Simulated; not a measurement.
# What HF and r²SCAN cost for C3H2FO

C3H2FO (SMILES [CH2-]C1=C(F)O1) has 7 atoms, and is taken here with a charge of −1 and with spin multiplicity 1. A run at the r²SCAN-D4/def2-SVPD level (122 basis functions) needed 3.6 s, on 2 threads of an Intel Xeon at 2.5 GHz (Skylake/Cascade Lake). Every run below took under ten seconds.

Neighbour distances: C–F 1.49 Å, C–O 1.34 to 1.51 Å, C–C 1.32 to 1.44 Å, C–H 1.08 Å. Single points, run with an electronic-structure code. Hardware for each run: 2 threads of an Intel Xeon at 2.5 GHz (Skylake/Cascade Lake).
- r²SCAN-D4 (def2-SVPD, 122 functions; no search from other starts): 3.6 s; energy −290.14424 hartree, HOMO–LUMO gap 4.12 eV
- HF (STO-3G, 27 functions): 0.38 s; energy −284.96971 hartree

No cost ratio is given, since the runs differ in settings. The highest filled level lies above zero in at least one run, where the extra charge is then held only by the finite basis.

The r²SCAN-D4/def2-SVPD run was launched with `dft run input.yaml --threads 2 --pin off --max-ram 4350MiB --events-out events.jsonl --progress --plain --runs-dir runs`.

Times are wall-clock times, each measured once on a host shared with other jobs, which makes it rough. The program was a development build of December 2026, and later builds may differ in speed. Unless noted, its times include a search for a lower state from other starts. Results belong to these settings; their convergence is not shown here.
